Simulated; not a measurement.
Timings for CH4ClSiSn: r²SCAN and PBE0

CH4ClSiSn has 8 atoms, and is taken here with a charge of +1 and with spin multiplicity 3, which need not be its ground state. A run at the PBE0/def2-TZVPD level (218 basis functions) finished in 61 s, on 1 thread of an AMD EPYC (Zen 3). Every run below took under five minutes.

Neighbour distances include: Sn–Cl 2.63 Å, Sn–Si 2.63 Å, Si–Cl 2.23 Å, Si–C 1.85 Å. Single point, run with an electronic-structure code. Settings: def2-TZVPD (218 functions); unrestricted; core potential. PBE0 took 61 s on 1 thread of an AMD EPYC (Zen 3). Result: energy −1003.97468 hartree.

Another geometry was used too. Neighbour distances include: Sn–Cl 2.62 Å, Sn–Si 2.64 Å, Si–Cl 2.25 Å, Si–C 1.85 Å. Single point, computed with an electronic-structure code. Settings: def2-SVP (96 functions); unrestricted; no search from other starts; core potential. r²SCAN-D4 took 14 s on 1 thread of an AMD EPYC (Zen 3). Result: energy −1003.97814 hartree.

The PBE0/def2-TZVPD run was launched with:
    dft run input.yaml --threads 1 --pin off --max-ram 2610MiB --events-out events.jsonl --progress --plain --runs-dir runs

Each time is the wall time of a single run on a shared host, where other jobs can slow it. The program was a development build of December 2026, and later builds may differ in speed. Unless noted, its times include a search for a lower state from other starts. The results hold for the settings shown, and need not be converged.
